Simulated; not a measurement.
# The cost of calculations on FeO4

FeO4 has 5 atoms, and is taken here with a charge of +1 and with spin multiplicity 2. A run at the PBE0-D4/def2-TZVP level (169 basis functions) took 26 s, on 4 threads of an AMD EPYC 7571, building on an earlier run. Every run below took under a minute.

Neighbour distances: Fe–O 1.55 Å. Single points, run with an electronic-structure code. Settings: def2-TZVP (169 functions); unrestricted; no search from other starts; started from an earlier run. Each run used 4 threads of an AMD EPYC 7571.
- PBE-D4: 17 s; energy −1563.70306 hartree
- r²SCAN-D4: 42 s; energy −1564.02196 hartree
- PBE0-D4: 26 s; energy −1563.51752 hartree

No ratio to PBE-D4 is drawn for r²SCAN-D4 or PBE0-D4, because of a start from an earlier run. ⟨S²⟩ of the unrestricted determinant reaches 1.78, against 0.75 for a pure spin state.

The PBE0-D4 run was launched with `dft run in.yaml --threads 4 --pin off --events-out ev --progress --plain --max-ram 3916MiB`.

Times are wall-clock times, each measured once on a shared host, where other jobs can slow it. The times of the program are those of a development build of December 2026. The results hold for the settings shown, and need not be converged.
